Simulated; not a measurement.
# Timings for NaSe: PBE, full CI and more

NaSe has 2 atoms, and is taken here as neutral and with spin multiplicity 6, which need not be its ground state. A run at the full CI/cc-pVDZ level (45 basis functions) finished in 2.0 min, on 1 thread of an Arm Neoverse V1.

No bond of normal length joins Se and Na, which come within 3.66 Å. Single points, computed with an electronic-structure code. Hardware for each run: 1 thread of an Arm Neoverse V1.

| Method | Basis | Energy (hartree) | Correlation energy (hartree) | Dipole (D) | Wall time | Notes |
| --- | --- | --- | --- | --- | --- | --- |
| PBE | cc-pVDZ (45 functions) | −2563.01263 | – | – | 15 s | unrestricted |
| r²SCAN | cc-pVDZ (45 functions) | −2563.43925 | – | 12.53 | 46 s | unrestricted; also forces |
| HF | cc-pVDZ (45 functions) | −2561.42793 | – | – | 1.7 s | unrestricted |
| B3LYP | cc-pVDZ (45 functions) | −2563.53200 | – | – | 13 s | unrestricted |
| r²SCAN0 | cc-pVDZ (45 functions) | −2563.43090 | – | – | 51 s | unrestricted |
| ωB97X-V | cc-pVDZ (45 functions) | −2563.21311 | – | – | 32 s | unrestricted |
| B2PLYP | cc-pVDZ (45 functions) | −2562.94709 | – | – | 25 s | 19 frozen orbitals; unrestricted |
| MP2 | pcseg-2 (62 functions) | −2561.61507 | −0.15597 | – | 4.1 s | 10 frozen orbitals; restricted open-shell |
| RPA@PBE | cc-pVDZ (45 functions) | −2561.55253 | −0.13983 | – | 37 s | 19 frozen orbitals; unrestricted |
| CCSD | cc-pVDZ (45 functions) | −2561.51956 | −0.09163 | – | 14 s | 10 frozen orbitals; unrestricted |
| CCSD(T) | cc-pVDZ (45 functions) | −2561.52083 | −0.09290 | – | 21 s | 10 frozen orbitals; unrestricted |
| CCSDT(Q) | cc-pVDZ (45 functions) | −2561.50705 | −0.07911 | – | 12 s | 19 frozen orbitals; unrestricted |
| full CI | cc-pVDZ (45 functions) | −2561.50641 | – | – | 2.0 min | 19 frozen orbitals; restricted open-shell |

No ratio to PBE/cc-pVDZ is drawn for the higher levels, because of different settings or searches for a lower state.

The full CI/cc-pVDZ run was launched with `dft run in.yaml --threads 1 --pin off --events-out ev --progress --plain --max-ram 2393MiB`.

Each time is the wall time of a single run on a shared host, where other jobs can slow it. The times of the program are those of a development build of December 2026. Unless noted, its times include a search for a lower state from other starts. Results belong to these settings; their convergence is not shown here.
